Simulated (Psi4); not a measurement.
# Timings for C2H2F2: HF, HSE06 and more

C2H2F2 (SMILES [CH2+][C](F)F) has 6 atoms, and is taken here with a charge of +1 and with spin multiplicity 4, which need not be its ground state. A run at the HSE06/6-311+G** level (100 basis functions) took 61 s in Psi4, on 1 thread of an Intel Xeon Platinum 8488C (Sapphire Rapids). Every run below took under five minutes.

Neighbour distances: C–F 1.28 Å, C–C 1.39 Å, C–H 1.09 Å. Single points, computed with Psi4 1.11. Settings: unrestricted. Each one ran with 1 thread of an Intel Xeon Platinum 8488C (Sapphire Rapids).

| Method | Basis | Energy (hartree) | Wall time | Notes |
| --- | --- | --- | --- | --- |
| HF | 3-21G (40 functions) | −273.55909 | 2.6 s |  |
| B3LYP | 6-31G* (64 functions) | −276.37789 | 23 s | Cartesian functions; also forces |
| HSE06 | 6-311+G** (100 functions) | −276.20618 | 61 s |  |
| TPSSh | 6-311+G** (100 functions) | −276.47398 | 94 s |  |

No ratio to HF/3-21G is drawn for B3LYP/6-31G*, HSE06/6-311+G** or TPSSh/6-311+G**, since the runs differ in settings.

The HSE06/6-311+G** run was launched with `python run.py`.

Times are wall-clock times, each measured once on a host shared with other jobs, which makes it rough. Results belong to these settings; their convergence is not shown here.
